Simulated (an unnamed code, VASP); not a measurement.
# Ag2TlN: results and run times by method

The system is a crystal of composition Ag2TlN. A relaxation of cell and atoms at the r²SCAN+rVV10 level (4 atoms, 8×8×8 k mesh) needed 59 s in the unnamed code, on 2 threads of an Intel Xeon Platinum 8488C (Sapphire Rapids).

Starting cell: 4 atoms, space group R-3m, edges of 6.741 Å, angles of 30.3°, 17.30 Å³ per atom. Relaxation of cell and atoms, run with the unnamed code. Settings: plane waves to 500 eV with PAW; an 8×8×8 k mesh; no spin polarisation. r²SCAN+rVV10 took 59 s on 2 threads of an Intel Xeon Platinum 8488C (Sapphire Rapids). Result: relaxed volume 17.36 Å³/atom, no gap.

The cell is the same as at the start above. Single point with forces, stress and fields on a grid, computed with VASP 6.6.1. Settings: plane waves to 600 eV with PAW (Ag, N, Tl_d); a 6×6×6 k mesh; no spin polarisation; PBEsol with 1 MPI rank on an AMD EPYC (Zen 5). Result: no gap, pressure −0.1 GPa, largest force 0.021 eV/Å.

The r²SCAN+rVV10 run was launched with `dft run input.yaml --threads 2 --pin off --max-ram 2211MiB --backend cpu --events-out ev --progress --plain --runs-dir out`.

Each time is the wall time of a single run on a host shared with other jobs, which makes it rough. The times of the unnamed code are those of a development build of December 2026. Results belong to these settings; their convergence is not shown here.
